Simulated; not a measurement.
# What PBE and CCSD(T) cost for In2S3

In2S3 has 5 atoms, and is taken here with a charge of −1 and with spin multiplicity 2. A run at the CCSD(T)/def2-SVPD level (145 basis functions) took 1.9 min, on 4 threads of an Arm Neoverse V2, building on an earlier run.

Neighbour distances: In–In 3.46 Å, In–S 2.58 to 2.75 Å, S–S 2.20 Å. Single points, run with an electronic-structure code. Settings: unrestricted; no search from other starts; core potential; started from an earlier run. Each run used 4 threads of an Arm Neoverse V2.

| Method | Basis | Energy (hartree) | Correlation energy (hartree) | Wall time | Notes |
| --- | --- | --- | --- | --- | --- |
| BLYP-D4 | def2-TZVPD (250 functions) | −1575.05364 | – | 8.5 s |  |
| PBE-D4 | def2-TZVPD (250 functions) | −1574.62926 | – | 8.0 s | also forces |
| r²SCAN-D4 | def2-TZVPD (250 functions) | −1575.17962 | – | 17 s |  |
| PBE0-D4 | def2-TZVPD (250 functions) | −1574.70362 | – | 23 s |  |
| ωB97M-V | def2-TZVPD (250 functions) | −1574.94154 | – | 53 s |  |
| CCSD(T) | def2-SVPD (145 functions) | −1571.48893 | −0.65877 | 1.9 min | 23 frozen orbitals |

No ratio to PBE-D4/def2-TZVPD is drawn for the higher levels, since the runs differ in settings.

The CCSD(T)/def2-SVPD run was launched with `dft run in.yaml --threads 4 --pin off --events-out ev --progress --plain --max-ram 4787MiB`.

Each time is the wall time of a single run on a shared host, where other jobs can slow it. The program was a development build of December 2026, and later builds may differ in speed. The results hold for the settings shown, and need not be converged.
